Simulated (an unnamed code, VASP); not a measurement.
# The cost of calculations on AmSe2

The system is a crystal of composition AmSe2. A run at the HSE06 level (3 atoms, 6×6×4 k mesh) needed 99 min in VASP, on one NVIDIA H100 GPU and 1 MPI rank on an AMD EPYC 7R13 (Zen 3).

Cell: 3 atoms, space group P-3m1, edges of 4.238, 4.238 and 6.737 Å, angles of 90°, 90° and 120°, 34.93 Å³ per atom. Single point with forces, stress and populations, computed with VASP 6.6.1. Settings: plane waves to 450 eV with PAW (Am, Se); a 6×6×4 k mesh; spin-polarised. HSE06 took 99 min on one NVIDIA H100 GPU and 1 MPI rank on an AMD EPYC 7R13 (Zen 3). Result: no gap, pressure −0.5 GPa, largest force 0.008 eV/Å, net moment 5.00 μB.

The time of HSE06 includes a first step with PBE, which took 3.0 min.

Another cell: 3 atoms, space group P-3m1, edges of 4.234, 4.234 and 7.797 Å, angles of 90°, 90° and 120°, 40.34 Å³ per atom. Single point with forces, stress and populations, computed with the unnamed code. Settings: plane waves to 420 eV with PAW; an 8×8×4 k mesh; no spin polarisation; PBE+U (U = 2 eV on Am). Result: no gap, pressure −2.8 GPa, largest force 0.347 eV/Å.

Each step of the HSE06 run was launched with `mpirun -np 1 vasp_std > vasp.out`.

Times are wall-clock times, each measured once on a host shared with other jobs, which makes it rough. Other jobs may have used the GPU too. Some runs may not have reached the lowest state. The results hold for the settings shown, and need not be converged.
